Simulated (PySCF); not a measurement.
# C4H7FO2: results and run times by method

C4H7FO2 (SMILES FC1COCCO1) has 14 atoms, and is taken here as neutral and with spin multiplicity 1. An NMR calculation at the PBE0/pcSseg-1 level (154 basis functions) took 15 s in PySCF, on 1 thread of an Arm Neoverse V1. Every run below took under a minute.

Neighbour distances: C–F 1.38 Å, C–O 1.38 to 1.42 Å, C–C 1.51 to 1.52 Å, C–H 1.10 to 1.11 Å. TDDFT calculation with polarisability, run with PySCF 2.14.0 (with in-house routines). Settings: def2-SVPD (205 functions); density fitting; continuum solvent, benzene. ωB97X-D (6 singlets) took 33 s on 1 thread of an Arm Neoverse V1. Result: lowest singlet excitation 7.52 eV, HOMO–LUMO gap 11.74 eV.

The geometry is the same as above. NMR calculation, computed with PySCF 2.14.0 (with in-house routines). Settings: pcSseg-1 (154 functions); density fitting; continuum solvent, benzene. PBE0 took 15 s on 1 thread of an Arm Neoverse V1. Result: mean C shielding 108.7 ppm, mean H shielding 27.35 ppm, HOMO–LUMO gap 8.96 eV.

Times are wall-clock times, each measured once on a shared host, where other jobs can slow it. The results hold for the settings shown, and need not be converged.
